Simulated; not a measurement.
# LiGa11O17: results and run times by method

The system is a supercell of composition LiGa11O17 with a charge of +1 per cell. A run at the r²SCANh level (29 atoms, 1×1×1 shifted k mesh) needed 34 s, on one NVIDIA H100 GPU and 2 threads of an AMD EPYC 7R13 (Zen 3). Every run below took under a minute.

Cell: 29 atoms, edges of 9.250, 5.877 and 6.416 Å, angles of 103.3°, 103.9° and 90°, 11.34 Å³ per atom. Single points with forces, run with an electronic-structure code. Settings: a 1×1×1 shifted k mesh; spin-polarised; total moment held. Hardware for each run: one NVIDIA H100 GPU and 2 threads of an AMD EPYC 7R13 (Zen 3).

| Method | Basis | Gap (eV) | Largest force (eV/Å) | Net moment (μB) | Wall time | Notes |
| --- | --- | --- | --- | --- | --- | --- |
| PBE | PAW (an earlier set), 420 eV | 0.45 | 0.034 | 1.00 | 9.6 s | started from an earlier run; also populations, field gradients and analysis of states |
| r²SCANh | PAW (an earlier set), 500 eV | 2.04 | 0.655 | 1.00 | 34 s |  |

No ratio is drawn from the two times, since the runs differ in settings. At one k point in this cell, the results of r²SCANh may be off.

Each time is the wall time of a single run on a shared host, where other jobs can slow it. Other jobs may have used the GPU too. The times of the program are those of a development build of December 2026. With spin, its times can include a search for a lower state. Gaps lie between the cell's highest filled and lowest empty level on the k mesh. The 1×1×1 mesh is coarse, and a denser one would cost more. Results belong to these settings; their convergence is not shown here.
